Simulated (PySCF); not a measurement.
# Timings for BrCl: PBE, HSE06 and more

BrCl (SMILES [Br-].[Cl]) has 2 atoms, and is taken here with a charge of −1 and with spin multiplicity 2. A run at the HSE06/ma-def2-TZVP level (93 basis functions) needed 3.7 s in PySCF, on 1 thread of an Arm Neoverse V1. Every run below took under ten seconds.

No bond of normal length joins Cl and Br, which come within 2.78 Å. Single points, computed with PySCF 2.14.0 (with in-house routines). Settings: ma-def2-TZVP (93 functions); unrestricted; density fitting. Hardware for each run: 1 thread of an Arm Neoverse V1.
- BLYP-D3(BJ): 2.3 s; energy −3034.48149 hartree
- PBE-D3(BJ): 2.3 s; energy −3033.87671 hartree
- M06-L: 4.7 s; energy −3034.34217 hartree
- HSE06: 3.7 s; energy −3033.99657 hartree
- LC-ωPBE: 2.9 s; energy −3033.95923 hartree
- PBE0-D3(BJ) (also fields on a grid): 2.4 s; energy −3033.99640 hartree

No ratio to PBE-D3(BJ) is drawn for the higher levels, because of different settings or a very short run.

Each time is the wall time of a single run on a shared host, where other jobs can slow it. Results belong to these settings; their convergence is not shown here.
